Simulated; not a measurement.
# C6H5N3: results and run times by method

C6H5N3 (SMILES Cc1ccnc(C#N)n1) has 14 atoms, and is taken here as neutral and with spin multiplicity 1. A run at the CCSD(T)/def2-SVP level (151 basis functions) took 89 s, on 2 threads of an Arm Neoverse V2. Every run below took under five minutes.

Neighbour distances: C–N 1.16 to 1.34 Å, C–C 1.39 to 1.50 Å, C–H 1.09 to 1.10 Å. Single points, computed with an electronic-structure code. Each run used 2 threads of an Arm Neoverse V2.

| Method | Basis | Energy (hartree) | Correlation energy (hartree) | Wall time | Notes |
| --- | --- | --- | --- | --- | --- |
| MP2 | def2-TZVPP (349 functions) | −395.10909 | −1.51160 | 22 s | 9 frozen orbitals |
| CCSD(T) | def2-SVP (151 functions) | −394.49175 | −1.33721 | 89 s | 9 frozen orbitals |

No cost ratio is given, since the runs differ in settings.

Another geometry was used too. Neighbour distances: C–N 1.14 to 1.33 Å, C–C 1.38 to 1.49 Å, C–H 1.08 to 1.09 Å. Single point, run with an electronic-structure code. Settings: def2-SVP (151 functions); no search from other starts. r²SCAN-D4 took 3.9 s on 2 threads of an Arm Neoverse V2. Result: energy −395.36079 hartree, HOMO–LUMO gap 3.71 eV.

The CCSD(T)/def2-SVP run was launched with `dft run input.yaml --threads 2 --pin off --max-ram 5220MiB --events-out events.jsonl --progress --plain --runs-dir runs`.

Times are wall-clock times, each measured once on a host shared with other jobs, which makes it rough. The times of the program are those of a development build of December 2026. Unless noted, its times include a search for a lower state from other starts. The results hold for the settings shown, and need not be converged.
